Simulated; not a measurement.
# What r²SCAN and PBE0 cost for C2H7NaSi

C2H7NaSi (SMILES C[SiH](C)[Na]) has 11 atoms, and is taken here as neutral and with spin multiplicity 3, which need not be its ground state. A run at the PBE0/def2-TZVPD level (215 basis functions) finished in 30 s, on 1 thread of an Arm Neoverse V2. Every run below took under a minute.

Neighbour distances: Na–Si 2.79 Å, Si–C 1.92 Å, Si–H 1.51 Å, C–H 1.10 Å. Single point, run with an electronic-structure code. Settings: def2-TZVPD (215 functions); unrestricted. PBE0 took 30 s on 1 thread of an Arm Neoverse V2. Result: energy −531.84657 hartree.

Another geometry was used too. Neighbour distances: Na–Si 2.75 Å, Si–C 1.91 Å, Si–H 1.50 Å, C–H 1.09 Å. Single point, computed with an electronic-structure code. Settings: def2-SVP (96 functions); unrestricted; no search from other starts. r²SCAN-D4 took 8.1 s on 1 thread of an Arm Neoverse V2. Result: energy −531.80860 hartree.

The PBE0/def2-TZVPD run was launched with `dft run input.yaml --threads 1 --pin off --max-ram 2610MiB --events-out events.jsonl --progress --plain --runs-dir runs`.

Times are wall-clock times, each measured once on a shared host, where other jobs can slow it. The times of the program are those of a development build of December 2026. Unless noted, its times include a search for a lower state from other starts. The results hold for the settings shown, and need not be converged.
